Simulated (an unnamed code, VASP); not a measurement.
# CuSbF6 at 2 levels of theory: results, times and hardware

The system is a crystal of composition CuSbF6. A relaxation of cell and atoms at the r²SCAN+rVV10 level (8 atoms, 6×6×6 k mesh) needed 72 s in the unnamed code, on 4 threads of an Arm Neoverse V1.

Starting cell: 8 atoms, space group R-3, edges of 4.692 Å, angles of 96.3°, 12.66 Å³ per atom. Relaxation of cell and atoms, run with the unnamed code. Settings: plane waves to 500 eV with PAW; a 6×6×6 k mesh; no spin polarisation. r²SCAN+rVV10 took 72 s on 4 threads of an Arm Neoverse V1. Result: relaxed volume 12.01 Å³/atom, gap 0.36 eV.

Another cell: 8 atoms, edges of 5.663, 5.655 and 5.679 Å, angles of 60.4°, 90.2° and 59.9°, 16.13 Å³ per atom. Single point with forces and stress, run with VASP 6.6.1. Settings: plane waves to 600 eV with PAW (Cu, F, Sb); a 4×4×4 k mesh; no spin polarisation; PBEsol with 1 MPI rank on an Intel Xeon Platinum 8488C (Sapphire Rapids). Result: no gap, pressure −0.3 GPa.

The r²SCAN+rVV10 run was launched with `dft run input.yaml --threads 4 --pin off --max-ram 4608MiB --backend cpu --events-out ev --progress --plain --runs-dir out`.

Each time is the wall time of a single run on a host shared with other jobs, which makes it rough. The times of the unnamed code are those of a development build of December 2026. Gaps are read on the k mesh, which can miss the band edges. Results belong to these settings; their convergence is not shown here.
